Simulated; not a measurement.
# C5H7ClS: results and run times by method

C5H7ClS (SMILES S=C1CCC(Cl)C1) has 14 atoms, and is taken here as neutral and with spin multiplicity 1. A run at the CCSD(T)/def2-SVP level (141 basis functions) took 26 s, on 4 threads of an Arm Neoverse V1. Every run below took under a minute.

Neighbour distances: C–Cl 1.82 Å, C–S 1.63 Å, C–C 1.52 to 1.54 Å, C–H 1.11 Å. Single points, run with an electronic-structure code. Each one ran with 4 threads of an Arm Neoverse V1.

| Method | Basis | Energy (hartree) | Correlation energy (hartree) | HOMO–LUMO gap (eV) | Dipole (D) | Wall time | Notes |
| --- | --- | --- | --- | --- | --- | --- | --- |
| PBE0 | def2-SVPD (210 functions) | −1052.22062 | – | 4.22 | 3.27 | 6.6 s | also forces |
| MP2 | def2-TZVPP (337 functions) | −1051.71353 | −1.19082 | – | – | 11 s | 15 frozen orbitals |
| CCSD(T) | def2-SVP (141 functions) | −1051.06938 | −1.05295 | – | – | 26 s | 15 frozen orbitals |

No ratio to PBE0/def2-SVPD is drawn for MP2/def2-TZVPP or CCSD(T)/def2-SVP, since the runs differ in settings.

Another geometry was used too. Neighbour distances: C–Cl 1.80 Å, C–S 1.62 Å, C–C 1.50 to 1.53 Å, C–H 1.09 Å. Single point, computed with an electronic-structure code. Settings: def2-SVP (141 functions); no search from other starts. r²SCAN-D4 took 2.4 s on 4 threads of an Arm Neoverse V1. Result: energy −1052.54645 hartree.

The CCSD(T)/def2-SVP run was launched with `dft run input.yaml --threads 4 --pin off --max-ram 7830MiB --events-out events.jsonl --progress --plain --runs-dir runs`.

Times are wall-clock times, each measured once on a host shared with other jobs, which makes it rough. The times of the program are those of a development build of December 2026. Unless noted, its times include a search for a lower state from other starts. The results hold for the settings shown, and need not be converged.
